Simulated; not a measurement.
How long does CCSD(T) take for C2H2OSi?

C2H2OSi (SMILES C=[Si]=C=O) has 6 atoms, and is taken here as neutral and with spin multiplicity 1. A run at the CCSD(T)/def2-TZVPP level (163 basis functions) finished in 12 s, on 2 threads of an Intel Xeon 6975P-C (Granite Rapids).

Neighbour distances: Si–C 1.77 to 1.90 Å, C–O 1.13 Å, C–H 1.09 Å. Single points, run with an electronic-structure code. Settings: def2-TZVPP (163 functions). Hardware for each run: 2 threads of an Intel Xeon 6975P-C (Granite Rapids).

Method     Energy (hartree)  Correlation energy (hartree)  HOMO–LUMO gap (eV)  Wall time  Notes
PBE-D4     −441.80492        –                             –                   0.95 s
r²SCAN-D4  −442.01005        –                             –                   1.7 s
B3LYP-D4   −442.14873        –                             –                   1.4 s
PBE0-D4    −441.82135        –                             4.44                1.4 s
ωB97M-V    −442.05065        –                             –                   3.6 s
CCSD(T)    −441.37452        −0.69864                      –                   12 s       8 frozen orbitals

On like hardware and at like settings, ωB97M-V took about 2.1 times as long as r²SCAN-D4, and CCSD(T) about 7.1 times.

The CCSD(T) run was launched with:
    dft run in.yaml --threads 2 --pin off --events-out ev --progress --plain --max-ram 4352MiB

Times are wall-clock times, each measured once on a host shared with other jobs, which makes it rough. The times of the program are those of a development build of December 2026. Unless noted, its times include a search for a lower state from other starts. Results belong to these settings; their convergence is not shown here.
